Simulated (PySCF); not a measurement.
# C3H6NO: results and run times by method

C3H6NO (SMILES C#[N+]COC) has 11 atoms, and is taken here with a charge of +1 and with spin multiplicity 1. A run at the ωB97X-D3(BJ)/def2-TZVP level (191 basis functions) took 7.6 s in PySCF, on 1 thread of an Intel Xeon Platinum 8488C (Sapphire Rapids). Every run below took under a minute.

Neighbour distances: C–O 1.33 to 1.42 Å, C–N 1.14 to 1.51 Å, C–H 1.09 to 1.11 Å. TDDFT calculation with polarisability, run with PySCF 2.14.0 (with in-house routines). Settings: def2-SVPD (151 functions); density fitting. CAM-B3LYP (6 singlets) took 11 s on 1 thread of an Intel Xeon Platinum 8488C (Sapphire Rapids). Result: lowest singlet excitation 6.07 eV, HOMO–LUMO gap 9.19 eV.

The geometry is the same as above. Single point, run with PySCF 2.14.0 (with in-house routines). Settings: def2-TZVP (191 functions); density fitting. ωB97X-D3(BJ) took 7.6 s on 1 thread of an Intel Xeon Platinum 8488C (Sapphire Rapids). Result: energy −247.74385 hartree, HOMO–LUMO gap 11.47 eV.

Times are wall-clock times, each measured once on a host shared with other jobs, which makes it rough. Results belong to these settings; their convergence is not shown here.
